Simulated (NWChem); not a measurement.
# C2H6OSi: results and run times by method

C2H6OSi (SMILES [SiH3]C1CO1) has 10 atoms, and is taken here as neutral and with spin multiplicity 1. A run at the PBE0/def2-SVP level (90 basis functions) finished in 18 s in NWChem, on 1 thread of an Intel Xeon Platinum 8488C (Sapphire Rapids). Every run below took under five minutes.

Neighbour distances include: Si–C 1.87 Å, C–O 1.41 to 1.44 Å, C–C 1.47 Å, Si–H 1.49 Å. Single points with forces, run with NWChem 7.3.0. Each run used 1 thread of an Intel Xeon Platinum 8488C (Sapphire Rapids).

| Method | Basis | Energy (hartree) | HOMO–LUMO gap (eV) | Dipole (D) | Wall time |
| --- | --- | --- | --- | --- | --- |
| HF | def2-TZVP (166 functions) | −443.03410 | 15.12 | 1.99 | 2.1 min |
| PBE0 | def2-SVP (90 functions) | −443.96992 | 8.80 | 1.76 | 18 s |

No ratio is drawn from the two times, since the runs differ in settings.

The PBE0/def2-SVP run was launched with `nwchem run.nw > run.out`.

Times are wall-clock times, each measured once on a host shared with other jobs, which makes it rough. Results belong to these settings; their convergence is not shown here.
